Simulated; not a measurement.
# CHCl2SiSn: results and run times by method

CHCl2SiSn (SMILES ClC=[Si]=[Sn][Cl]) has 6 atoms, and is taken here as neutral and with spin multiplicity 2. A run at the r²SCAN-D4/def2-SVP level (99 basis functions) needed 7.2 s, on 2 threads of an Arm Neoverse V2. Every run below took under a minute.

Neighbour distances include: Sn–Cl 2.39 Å, Sn–Si 2.53 Å, C–Cl 1.75 Å, Si–C 1.78 Å. Single points, computed with an electronic-structure code. Settings: unrestricted. Each one ran with 2 threads of an Arm Neoverse V2.

| Method | Basis | Energy (hartree) | Wall time | Notes |
| --- | --- | --- | --- | --- |
| r²SCAN-D4 | def2-SVP (99 functions) | −1462.43223 | 7.2 s | no search from other starts; core potential |
| HF | STO-3G (60 functions) | −7195.99377 | 11 s |  |

No ratio is drawn from the two times, since the runs differ in settings. ⟨S²⟩ of the unrestricted determinant reaches 1.54, against 0.75 for a pure spin state.

The r²SCAN-D4/def2-SVP run was launched with `dft run input.yaml --threads 2 --pin off --max-ram 4350MiB --events-out events.jsonl --progress --plain --runs-dir runs`.

Each time is the wall time of a single run on a shared host, where other jobs can slow it. The times of the program are those of a development build of December 2026. Unless noted, its times include a search for a lower state from other starts. Results belong to these settings; their convergence is not shown here.
